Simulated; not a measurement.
Timings for C3H2B: PBE, CCSD(T) and more

C3H2B has 6 atoms, and is taken here with a charge of +1 and with spin multiplicity 1. A run at the CCSD(T)/def2-TZVPP level (152 basis functions) needed 19 s, on 2 threads of an Arm Neoverse V1. Every run below took under a minute.

Neighbour distances: C–C 1.24 to 1.33 Å, B–C 1.53 Å, B–H 1.19 Å. Single points, run with an electronic-structure code. Settings: def2-TZVPP (152 functions). Hardware for each run: 2 threads of an Arm Neoverse V1.

Method     Energy (hartree)  Correlation energy (hartree)  HOMO–LUMO gap (eV)  Wall time  Notes
PBE-D4     −139.65468        –                             –                   1.3 s
r²SCAN-D4  −139.75374        –                             –                   2.5 s
B3LYP-D4   −139.86251        –                             –                   1.9 s
PBE0-D4    −139.65661        –                             4.40                1.9 s
ωB97M-V    −139.79011        –                             –                   6.0 s
CCSD(T)    −139.52117        −0.54400                      –                   19 s       4 frozen orbitals

On like hardware and at like settings, r²SCAN-D4 took about 1.9 times as long as PBE-D4, B3LYP-D4 about 1.5 times and CCSD(T) about 14 times. No ratio to PBE-D4 is drawn for PBE0-D4 or ωB97M-V, because of possibly different loads on the hosts.

The CCSD(T) run was launched with:
    dft run in.yaml --threads 2 --pin off --events-out ev --progress --plain --max-ram 4352MiB

Each time is the wall time of a single run on a host shared with other jobs, which makes it rough. The program was a development build of December 2026, and later builds may differ in speed. Unless noted, its times include a search for a lower state from other starts. Results belong to these settings; their convergence is not shown here.
